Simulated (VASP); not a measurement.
# How long does r²SCAN take for CsGdO3?

The system is a crystal of composition CsGdO3. A run at the r²SCAN level (5 atoms, 5×5×5 k mesh) finished in 11 min in VASP, with 1 MPI rank on an AMD EPYC (Zen 5).

Cell: 5 atoms, space group Pm-3m, edges of 4.545 Å, angles of 90°, 18.78 Å³ per atom. Single points with populations and fields on a grid, run with VASP 6.6.1. Settings: spin-polarised. Each one ran with 1 MPI rank on an AMD EPYC (Zen 5).
- LDA (plane waves to 600 eV with PAW (Cs_sv, Gd, O); 6×6×6 mesh): 7.1 min; no gap, pressure −6.3 GPa, net moment 5.00 μB
- PBEsol (plane waves to 600 eV with PAW (Cs_sv, Gd, O); 6×6×6 mesh): 6.6 min; no gap, pressure −3.2 GPa, net moment 5.00 μB
- r²SCAN (plane waves to 800 eV with PAW (Cs_sv, Gd, O); 5×5×5 mesh): 11 min; no gap, pressure 0.1 GPa, net moment 5.00 μB

No ratio to LDA is drawn for r²SCAN, since the runs differ in settings. The time of r²SCAN includes a first step with PBE, which took 7.2 min.

Each step of the r²SCAN run was launched with `mpirun -np 1 vasp_std > vasp.out`.

Each time is the wall time of a single run on a shared host, where other jobs can slow it. The results hold for the settings shown, and need not be converged.
